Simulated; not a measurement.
# The cost of calculations on As2P

As2P has 3 atoms, and is taken here with a charge of −1 and with spin multiplicity 1. A run at the PBE0-D4/def2-TZVPD level (151 basis functions) finished in 1.9 s, on 4 threads of an Arm Neoverse V2, building on an earlier run. Every run below took under ten seconds.

Neighbour distances: As–As 2.46 Å, As–P 2.19 Å. Single points, computed with an electronic-structure code. Settings: def2-TZVPD (151 functions); no search from other starts; started from an earlier run. Each run used 4 threads of an Arm Neoverse V2.
- PBE-D4: 1.0 s; energy −4812.35877 hartree, HOMO–LUMO gap 0.05 eV
- r²SCAN-D4: 2.8 s; energy −4813.12929 hartree, HOMO–LUMO gap 0.16 eV
- PBE0-D4: 1.9 s; energy −4812.50187 hartree, HOMO–LUMO gap 1.40 eV

No ratio to PBE-D4 is drawn for r²SCAN-D4 or PBE0-D4, because of a start from an earlier run. The highest filled level lies above zero in at least one run, where the extra charge is then held only by the finite basis.

The PBE0-D4 run was launched with `dft run in.yaml --threads 4 --pin off --events-out ev --progress --plain --max-ram 3916MiB`.

Each time is the wall time of a single run on a host shared with other jobs, which makes it rough. The times of the program are those of a development build of December 2026. Results belong to these settings; their convergence is not shown here.
